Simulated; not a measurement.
# C27H11N9S9 at 2 levels of theory: results, times and hardware

C27H11N9S9 has 56 atoms, and is taken here with a charge of +1 and with spin multiplicity 2. A run at the PBE0-D4/def2-SVP level (721 basis functions) needed 32 s, on one NVIDIA H100 GPU and 4 threads of an AMD EPYC 7R13 (Zen 3). Every run below took under a minute.

Neighbour distances: C–S 1.73 to 1.77 Å, C–N 1.31 to 1.37 Å, C–C 1.38 to 1.44 Å, C–H 1.10 Å. Single points, run with an electronic-structure code. Settings: def2-SVP (721 functions); unrestricted; no search from other starts; density fitting. Each run used one NVIDIA H100 GPU and 4 threads of an AMD EPYC 7R13 (Zen 3).
- PBE-D4 (started from an earlier run): 12 s; energy −5106.38607 hartree
- PBE0-D4: 32 s; energy −5106.63543 hartree

No cost ratio is given, since the runs differ in settings.

The PBE0-D4 run was launched with `dft run in.yaml --threads 4 --pin off --events-out ev --progress --plain --max-ram 66560MiB --backend cuda --devices 0, --max-vram 37GiB`.

Times are wall-clock times, each measured once on a shared host, where other jobs can slow it. Other jobs may have used the GPU too. The times of the program are those of a development build of December 2026. Results belong to these settings; their convergence is not shown here.
